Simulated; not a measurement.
# CaGa4 at 2 levels of theory: results, times and hardware

The system is a crystal of composition CaGa4. A relaxation of cell and atoms at the r²SCAN level (5 atoms, 10×10×8 k mesh) took 2.9 min, on 1 thread of an AMD EPYC 9R45 (Zen 5). Every run below took under five minutes.

Starting cell: 5 atoms, space group C2/m, edges of 4.313, 4.313 and 6.085 Å, angles of 110.5°, 110.5° and 89.9°, 19.66 Å³ per atom. Relaxations of cell and atoms, computed with an electronic-structure code. Settings: a 10×10×8 k mesh; no spin polarisation.
- PBE (plane waves to 420 eV with PAW): 3.3 min on 1 thread of an Intel Xeon 6975P-C (Granite Rapids); relaxed volume 20.71 Å³/atom, no gap
- r²SCAN (plane waves to 500 eV with PAW): 2.9 min on 1 thread of an AMD EPYC 9R45 (Zen 5); relaxed volume 19.83 Å³/atom, no gap

No ratio is drawn from the two times, since the runs differ in hardware and settings.

The r²SCAN run was launched with `dft run input.yaml --threads 1 --pin off --max-ram 3072MiB --backend cpu --events-out ev --progress --plain --runs-dir out`.

Each time is the wall time of a single run on a shared host, where other jobs can slow it. The times of the program are those of a development build of December 2026. Results belong to these settings; their convergence is not shown here.
